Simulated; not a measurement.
# What HF and r²SCAN cost for SiNHOBrCl

SiNHOBrCl (SMILES ON=[Si](Cl)Br) has 6 atoms, and is taken here as neutral and with spin multiplicity 1. A run at the r²SCAN-D4/def2-SVP level (101 basis functions) took 6.7 s, on 1 thread of an AMD EPYC (Zen 3).

Neighbour distances include: Si–Br 2.19 Å, Si–Cl 1.99 Å, Si–N 1.62 Å, N–O 1.41 Å. Single points, computed with an electronic-structure code. Each one ran with 1 thread of an AMD EPYC (Zen 3).

| Method | Basis | Energy (hartree) | HOMO–LUMO gap (eV) | Wall time | Notes |
| --- | --- | --- | --- | --- | --- |
| r²SCAN-D4 | def2-SVP (101 functions) | −3453.64095 | 3.30 | 6.7 s | no search from other starts |
| HF | STO-3G (47 functions) | −3412.98755 | – | 1.3 s |  |

No ratio is drawn from the two times, since the runs differ in settings.

The r²SCAN-D4/def2-SVP run was launched with `dft run input.yaml --threads 1 --pin off --max-ram 2610MiB --events-out events.jsonl --progress --plain --runs-dir runs`.

Each time is the wall time of a single run on a host shared with other jobs, which makes it rough. The times of the program are those of a development build of December 2026. Unless noted, its times include a search for a lower state from other starts. Results belong to these settings; their convergence is not shown here.
